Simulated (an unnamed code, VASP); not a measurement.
# Na3GaF6: results and run times by method

The system is a crystal of composition Na3GaF6. A relaxation of cell and atoms at the r²SCAN+rVV10 level (10 atoms, 6×6×6 k mesh) needed 61 s in the unnamed code, on 4 threads of an Intel Xeon Platinum 8259CL (Cascade Lake).

Starting cell: 10 atoms, space group I4/mmm, edges of 5.919 Å, angles of 116.3°, 116.3° and 96.5°, 15.37 Å³ per atom. Relaxation of cell and atoms, computed with the unnamed code. Settings: plane waves to 500 eV with PAW; a 6×6×6 k mesh; no spin polarisation. r²SCAN+rVV10 took 61 s on 4 threads of an Intel Xeon Platinum 8259CL (Cascade Lake). Result: relaxed volume 14.89 Å³/atom, gap 5.52 eV.

The cell is the same as at the start above. Single point with forces, stress and fields on a grid, computed with VASP 6.6.1. Settings: plane waves to 600 eV with PAW (F, Ga_d, Na_pv); a 6×6×6 k mesh; no spin polarisation; PBEsol. Result: gap 4.89 eV, pressure 0.1 GPa, largest force 0.069 eV/Å.

The r²SCAN+rVV10 run was launched with `dft run input.yaml --threads 4 --pin off --max-ram 4608MiB --backend cpu --events-out ev --progress --plain --runs-dir out`.

Times are wall-clock times, each measured once on a host shared with other jobs, which makes it rough. The unnamed code was a development build of December 2026, and later builds may differ in speed. Gaps are read on the k mesh, which can miss the band edges. Results belong to these settings; their convergence is not shown here.
